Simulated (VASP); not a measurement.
# Timings for GaS3: PBE and r²SCAN

The system is a periodic cell of composition GaS3. A run at the r²SCAN level (8 atoms, 6×6×4 k mesh) needed 27 min in VASP, with 1 MPI rank on an AMD EPYC (Zen 5).

Cell: 8 atoms, space group P1, edges of 5.435, 5.426 and 7.691 Å, angles of 92.2°, 78.6° and 81°, 27.38 Å³ per atom. Single points with forces and stress, run with VASP 6.6.1. Settings: a 6×6×4 k mesh; no spin polarisation. Hardware for each run: 1 MPI rank on an AMD EPYC (Zen 5).
- PBE (plane waves to 520 eV with PAW (Ga_d, S)): 8.5 min; gap 1.37 eV, pressure −0.2 GPa, largest force 0.118 eV/Å
- r²SCAN (plane waves to 550 eV with PAW (Ga_d, S); also fields on a grid): 27 min; gap 1.63 eV, pressure −1.9 GPa, largest force 0.350 eV/Å

No ratio is drawn from the two times, since the runs differ in settings. The time of r²SCAN includes a first step with PBE, which took 7.0 min.

Each step of the r²SCAN run was launched with `mpirun -np 1 vasp_std > vasp.out`.

Times are wall-clock times, each measured once on a shared host, where other jobs can slow it. Gaps are read on the k mesh, which can miss the band edges. Results belong to these settings; their convergence is not shown here.
